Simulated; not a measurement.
Timings for C4H10Cd: PBE, CCSD(T) and more

C4H10Cd has 15 atoms, and is taken here with a charge of +1 and with spin multiplicity 2. A run at the CCSD(T)/def2-TZVPP level (320 basis functions) finished in 79 s, on one NVIDIA H100 GPU and 2 threads of an AMD EPYC 7R13 (Zen 3). Every run below took under five minutes.

Neighbour distances: Cd–C 2.12 to 2.14 Å, C–C 1.52 Å, C–H 1.09 to 1.10 Å. Single points, computed with an electronic-structure code. Settings: unrestricted; core potential. Each run used one NVIDIA H100 GPU and 2 threads of an AMD EPYC 7R13 (Zen 3).

Method     Basis                       Energy (hartree)  Correlation energy (hartree)  Wall time  Notes
PBE-D4     def2-TZVPP (320 functions)  −325.73734        –                             3.8 s
r²SCAN-D4  def2-TZVPP (320 functions)  −325.91431        –                             4.7 s
B3LYP-D4   def2-TZVPP (320 functions)  −326.03586        –                             3.9 s
PBE0-D4    def2-TZVPP (320 functions)  −325.75222        –                             3.6 s
ωB97M-V    def2-TZVPP (320 functions)  −325.77618        –                             6.5 s
B2PLYP     def2-TZVPP (320 functions)  −325.70977        –                             4.3 s      4 frozen orbitals
MP2        def2-QZVPP (616 functions)  −325.45443        −1.52726                      8.5 s      4 frozen orbitals
CCSD(T)    def2-TZVPP (320 functions)  −325.39107        −1.47423                      79 s       4 frozen orbitals

No ratio to PBE-D4/def2-TZVPP is drawn for the higher levels, because of different settings or searches for a lower state.

The CCSD(T)/def2-TZVPP run was launched with:
    dft run in.yaml --threads 2 --pin off --events-out ev --progress --plain --max-ram 22528MiB --backend cuda --devices 0, --max-vram 18GiB

Times are wall-clock times, each measured once on a host shared with other jobs, which makes it rough. Other jobs may have used the GPU too. The program was a development build of December 2026, and later builds may differ in speed. Unless noted, its times include a search for a lower state from other starts. The results hold for the settings shown, and need not be converged.
